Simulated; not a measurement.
# Timings for TiF3: PBE, CCSD(T) and more

TiF3 has 4 atoms, and is taken here as neutral and with spin multiplicity 4, which need not be its ground state. A run at the CCSD(T)/def2-TZVPP level (157 basis functions) finished in 4.4 min, on 2 threads of an Intel Xeon Platinum 8488C (Sapphire Rapids), building on an earlier run. Every run below took under five minutes.

Neighbour distances: Ti–F 1.80 to 1.99 Å. Single points, computed with an electronic-structure code. Settings: unrestricted; no search from other starts. Each run used 2 threads of an Intel Xeon Platinum 8488C (Sapphire Rapids).

| Method | Basis | Energy (hartree) | Correlation energy (hartree) | Wall time | Notes |
| --- | --- | --- | --- | --- | --- |
| LDA | def2-TZVP (138 functions) | −1145.20307 | – | 2.3 s | started from an earlier run |
| PBE-D4 | def2-TZVP (138 functions) | −1148.65189 | – | 6.0 s | started from an earlier run |
| r²SCAN-D4 | def2-TZVP (138 functions) | −1149.00108 | – | 9.5 s | started from an earlier run |
| HF | STO-3G (33 functions) | −1133.91569 | – | 0.45 s |  |
| HSE06-D4 | def2-TZVP (138 functions) | −1148.63708 | – | 9.0 s | started from an earlier run |
| PBE0-D4 | def2-TZVP (138 functions) | −1148.65737 | – | 12 s | started from an earlier run |
| ωB97M-V | def2-TZVP (138 functions) | −1149.00960 | – | 26 s | started from an earlier run |
| MP2 | def2-TZVP (138 functions) | −1147.92815 | −1.01117 | 8.5 s | 8 frozen orbitals; started from an earlier run |
| RPA@PBE | def2-TZVP (138 functions) | −1148.43661 | −1.62334 | 6.5 s | 8 frozen orbitals; started from an earlier run |
| CCSD(T) | def2-TZVPP (157 functions) | −1148.05425 | −1.13191 | 4.4 min | 8 frozen orbitals; started from an earlier run |

No ratio to PBE-D4/def2-TZVP is drawn for the higher levels, because of different settings or a start from an earlier run. The T1 diagnostic reaches 0.047, so coupled cluster is less dependable here than usual.

Neighbour distances at the start: Ti–F 1.88 to 1.91 Å. Geometry optimisation, computed with an electronic-structure code. Settings: def2-SVP (73 functions); unrestricted. PBE0 took 34 s on one NVIDIA H100 GPU and 1 thread of an AMD EPYC 7R13 (Zen 3). Result: energy −1148.16898 hartree, dipole 0.04 D.

The CCSD(T)/def2-TZVPP run was launched with `dft run in.yaml --threads 2 --pin off --events-out ev --progress --plain --max-ram 4352MiB`.

Each time is the wall time of a single run on a host shared with other jobs, which makes it rough. Other jobs may have used the GPU too. The program was a development build of December 2026, and later builds may differ in speed. Unless noted, its times include a search for a lower state from other starts. Results belong to these settings; their convergence is not shown here.
